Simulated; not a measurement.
# Timings for CH5BrSi2: HF and r²SCAN

CH5BrSi2 has 9 atoms, and is taken here as neutral and with spin multiplicity 1. A run at the r²SCAN-D4/def2-SVP level (107 basis functions) took 7.2 s, on 2 threads of an AMD EPYC (Zen 3). Every run below took under ten seconds.

Neighbour distances: Si–Br 2.38 Å, Si–Si 2.18 Å, Si–H 1.48 Å, C–H 1.08 Å. No bond of normal length joins CH4 and Si2HBr, which come within 3.20 Å. Single points, run with an electronic-structure code. Each one ran with 2 threads of an AMD EPYC (Zen 3).

| Method | Basis | Energy (hartree) | Wall time | Notes |
| --- | --- | --- | --- | --- |
| r²SCAN-D4 | def2-SVP (107 functions) | −3193.57079 | 7.2 s | no search from other starts |
| HF | STO-3G (46 functions) | −3156.04808 | 1.8 s |  |

No cost ratio is given, since the runs differ in settings.

The r²SCAN-D4/def2-SVP run was launched with `dft run input.yaml --threads 2 --pin off --max-ram 4350MiB --events-out events.jsonl --progress --plain --runs-dir runs`.

Each time is the wall time of a single run on a host shared with other jobs, which makes it rough. The program was a development build of December 2026, and later builds may differ in speed. Unless noted, its times include a search for a lower state from other starts. Results belong to these settings; their convergence is not shown here.
